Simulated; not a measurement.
Timings for SnH2OCl4: PBE and B3LYP

SnH2OCl4 has 8 atoms, and is taken here as neutral and with spin multiplicity 1. A geometry optimisation at the B3LYP-D4/def2-SVP level (122 basis functions) took 24 s, on 4 threads of an AMD EPYC 7R43 (Zen 3). Every run below took under a minute.

Neighbour distances at the start: Sn–Cl 2.33 to 2.39 Å, O–H 0.97 to 0.99 Å. No bond of normal length joins SnCl4 and H2O, which come within 2.57 Å. Geometry optimisation, computed with an electronic-structure code. Settings: def2-SVP (122 functions); core potential. B3LYP-D4 took 24 s on 4 threads of an AMD EPYC 7R43 (Zen 3). Result: energy −2131.20780 hartree, dipole 3.95 D.

Neighbour distances at the start: Sn–Cl 2.34 to 2.40 Å, O–H 0.98 to 0.99 Å. No bond of normal length joins SnCl4 and H2O, which come within 2.57 Å. Geometry optimisation, run with an electronic-structure code. Settings: def2-SVP (122 functions); core potential. PBE took 6.3 s on 4 threads of an Intel Xeon 6975P-C (Granite Rapids). Result: energy −2130.22935 hartree, dipole 3.57 D.

The B3LYP-D4 run was launched with:
    dft run input.yaml --threads 4 --pin off --max-ram 5120MiB --backend cpu --events-out ev --progress --plain --runs-dir out

Times are wall-clock times, each measured once on a shared host, where other jobs can slow it. The program was a development build of December 2026, and later builds may differ in speed. Unless noted, its times include a search for a lower state from other starts. The results hold for the settings shown, and need not be converged.
